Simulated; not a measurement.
# What HF and r²SCAN cost for C4H4N2O3

C4H4N2O3 (SMILES COC(=O)c1ncon1) has 13 atoms, and is taken here as neutral and with spin multiplicity 1. A run at the r²SCAN-D4/def2-SVP level (146 basis functions) needed 2.0 s, on 4 threads of an Arm Neoverse V1. Every run below took under ten seconds.

Neighbour distances include: N–O 1.35 Å, C–O 1.20 to 1.42 Å, C–N 1.29 to 1.37 Å, C–C 1.49 Å. Single points, computed with an electronic-structure code. Each one ran with 4 threads of an Arm Neoverse V1.
- r²SCAN-D4 (def2-SVP, 146 functions; no search from other starts): 2.0 s; energy −489.33862 hartree
- HF (STO-3G, 49 functions): 0.22 s; energy −480.90800 hartree

No cost ratio is given, since the runs differ in settings.

The r²SCAN-D4/def2-SVP run was launched with `dft run input.yaml --threads 4 --pin off --max-ram 7830MiB --events-out events.jsonl --progress --plain --runs-dir runs`.

Times are wall-clock times, each measured once on a shared host, where other jobs can slow it. The program was a development build of December 2026, and later builds may differ in speed. Unless noted, its times include a search for a lower state from other starts. Results belong to these settings; their convergence is not shown here.
